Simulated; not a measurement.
# What LDA and CCSD(T) cost for AlSi2H4F

AlSi2H4F (SMILES F[SiH]1[AlH][SiH2]1) has 8 atoms, and is taken here as neutral and with spin multiplicity 1. A run at the CCSD(T)/def2-TZVPP level (213 basis functions) finished in 76 s, on 2 threads of an Arm Neoverse V1. Every run below took under five minutes.

Neighbour distances include: Si–Si 2.28 Å, Al–Si 2.35 to 2.41 Å, Si–F 1.61 Å, Si–H 1.48 to 1.58 Å. Single points, computed with an electronic-structure code. Hardware for each run: 2 threads of an Arm Neoverse V1.

| Method | Basis | Energy (hartree) | Correlation energy (hartree) | HOMO–LUMO gap (eV) | Dipole (D) | Wall time | Notes |
| --- | --- | --- | --- | --- | --- | --- | --- |
| LDA | def2-TZVPP (213 functions) | −919.71753 | – | 3.43 | – | 1.8 s |  |
| BLYP-D4 | def2-TZVPP (213 functions) | −923.73665 | – | 3.50 | – | 3.4 s |  |
| B97M-V | def2-TZVPP (213 functions) | −923.50868 | – | 3.92 | – | 14 s |  |
| r²SCAN-D4 | def2-TZVPP (213 functions) | −923.62084 | – | 3.91 | 1.70 | 8.0 s | also forces |
| HSE06-D4 | def2-TZVPP (213 functions) | −923.26787 | – | 4.39 | – | 4.8 s |  |
| PBE0-D4 | def2-TZVPP (213 functions) | −923.29154 | – | 5.14 | – | 4.6 s |  |
| r²SCANh-D4 | def2-TZVPP (213 functions) | −923.60920 | – | 4.50 | – | 8.5 s |  |
| B2PLYP | def2-TZVPP (213 functions) | −923.31977 | – | – | – | 8.0 s | 16 frozen orbitals |
| MP2 | def2-QZVPP (387 functions) | −922.26216 | −0.62060 | – | – | 24 s | 16 frozen orbitals |
| RPA@PBE | def2-TZVPP (213 functions) | −922.54570 | −0.99590 | – | – | 6.5 s | 16 frozen orbitals |
| CCSD(T) | def2-TZVPP (213 functions) | −922.25144 | −0.63900 | – | – | 76 s | 16 frozen orbitals |

At the same numerical settings on the same kind of machine, B2PLYP/def2-TZVPP took about 4.5 times as long as LDA/def2-TZVPP, RPA@PBE/def2-TZVPP about 3.6 times and CCSD(T)/def2-TZVPP about 42 times. No ratio to LDA/def2-TZVPP is drawn for r²SCAN-D4/def2-TZVPP or MP2/def2-QZVPP, since the runs differ in settings.

The CCSD(T)/def2-TZVPP run was launched with `dft run in.yaml --threads 2 --pin off --events-out ev --progress --plain --max-ram 4352MiB`.

Each time is the wall time of a single run on a shared host, where other jobs can slow it. The program was a development build of December 2026, and later builds may differ in speed. Unless noted, its times include a search for a lower state from other starts. The results hold for the settings shown, and need not be converged.
